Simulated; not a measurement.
# MnSi48C47: results and run times by method

The system is a supercell of composition MnSi48C47 with a charge of +1 per cell. A run at the HSE06 level (96 atoms, 1×1×1 shifted k mesh) finished in 37 s, on one NVIDIA GB200 GPU and 8 threads of an Arm Neoverse V2. Every run below took under a minute.

Cell: 96 atoms, edges of 9.234, 10.663 and 10.076 Å, angles of 90°, 10.33 Å³ per atom. Single point with forces, populations and analysis of states, computed with an electronic-structure code. Settings: plane waves to 420 eV with PAW; a 1×1×1 shifted k mesh; spin-polarised; symmetry off. HSE06 took 37 s on one NVIDIA GB200 GPU and 8 threads of an Arm Neoverse V2. Result: largest force 0.365 eV/Å.

At one k point in this cell, the results of HSE06 may be off.

Starting cell: 96 atoms, edges of 9.234, 10.663 and 10.076 Å, angles of 90°, 10.33 Å³ per atom. Its atoms' positions may differ from those above. Relaxation of the atoms, computed with an electronic-structure code. Further output: populations. Settings: plane waves to 420 eV with PAW; a 1×1×1 shifted k mesh; spin-polarised; symmetry off. PBEsol took 15 s on one NVIDIA GB200 GPU and 8 threads of an Arm Neoverse V2. Result: gap 0.63 eV, net moment 2.00 μB.

The HSE06 run was launched with `dft run in.yaml --threads 8 --pin off --max-ram 118750MiB --runs-dir r --events-out ev --progress --plain --backend cuda --devices 0, --max-vram 170GiB`.

Each time is the wall time of a single run on a host shared with other jobs, which makes it rough. Other jobs may have used the GPU too. The times of the program are those of a development build of December 2026. With spin, its times can include a search for a lower state. Gaps lie between the cell's highest filled and lowest empty level on the k mesh. The results hold for the settings shown, and need not be converged.
